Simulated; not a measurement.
# ZnCl2: results and run times by method

The system is a crystal of composition ZnCl2. A run at the HSE06 level (6 atoms, 4×4×4 k mesh) finished in 90 s, on 4 threads of an Arm Neoverse V2.

Cell: 6 atoms, space group I-42d, edges of 6.406 Å, angles of 128.9°, 128.9° and 75.2°, 25.84 Å³ per atom. Single points with forces and stress, run with an electronic-structure code. Settings: no spin polarisation.
- PBE (plane waves to 420 eV with PAW; 6×6×6 mesh; also bands on a path): 3.6 s on 4 threads of an Arm Neoverse V2; gap 4.13 eV, pressure 1.7 GPa, largest force 0.145 eV/Å
- r²SCAN (plane waves to 500 eV with PAW; 4×4×4 mesh): 4.4 s on 4 threads of an Arm Neoverse V1; gap 4.73 eV, pressure 0.0 GPa, largest force 0.001 eV/Å
- HSE06 (plane waves to 420 eV with PAW; 4×4×4 mesh; also bands on a path): 90 s on 4 threads of an Arm Neoverse V2; gap 5.66 eV, pressure 1.0 GPa, largest force 0.044 eV/Å

No ratio to PBE is drawn for r²SCAN or HSE06, since the runs differ in hardware or settings.

The HSE06 run was launched with `dft run input.yaml --threads 4 --pin off --max-ram 4608MiB --backend cpu --events-out ev --progress --plain --runs-dir out`.

Times are wall-clock times, each measured once on a shared host, where other jobs can slow it. The times of the program are those of a development build of December 2026. Gaps are read on the k mesh, which can miss the band edges. Results belong to these settings; their convergence is not shown here.
